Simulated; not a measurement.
# Ga25SiAs27 at 3 levels of theory: results, times and hardware

The system is a supercell of composition Ga25SiAs27 with a charge of −2 per cell. A run at the HSE06 level (53 atoms, 1×1×1 shifted k mesh) needed 31 s, on one NVIDIA H100 GPU and 2 threads of an AMD EPYC 7R13 (Zen 3). Every run below took under a minute.

Cell: 53 atoms, edges of 12.017 Å, angles of 60°, 23.15 Å³ per atom. Single points with forces, computed with an electronic-structure code. Settings: no spin polarisation. Each run used one NVIDIA H100 GPU and 2 threads of an AMD EPYC 7R13 (Zen 3).

| Method | Basis | k mesh | Gap (eV) | Largest force (eV/Å) | Wall time |
| --- | --- | --- | --- | --- | --- |
| PBE | PAW (an earlier set), 420 eV | 2×2×2 shifted | 0.18 | 0.726 | 4.5 s |
| r²SCAN | PAW (an earlier set), 500 eV | 1×1×1 shifted | 0.16 | 0.384 | 3.7 s |
| HSE06 | PAW (an earlier set), 420 eV | 1×1×1 shifted | – | 0.302 | 31 s |

No ratio to PBE is drawn for r²SCAN or HSE06, since the runs differ in settings. At one k point in this cell, the results of HSE06 may be off.

Each time is the wall time of a single run on a shared host, where other jobs can slow it. Other jobs may have used the GPU too. The program was a development build of December 2026, and later builds may differ in speed. Gaps lie between the cell's highest filled and lowest empty level on the k mesh. Results belong to these settings; their convergence is not shown here.
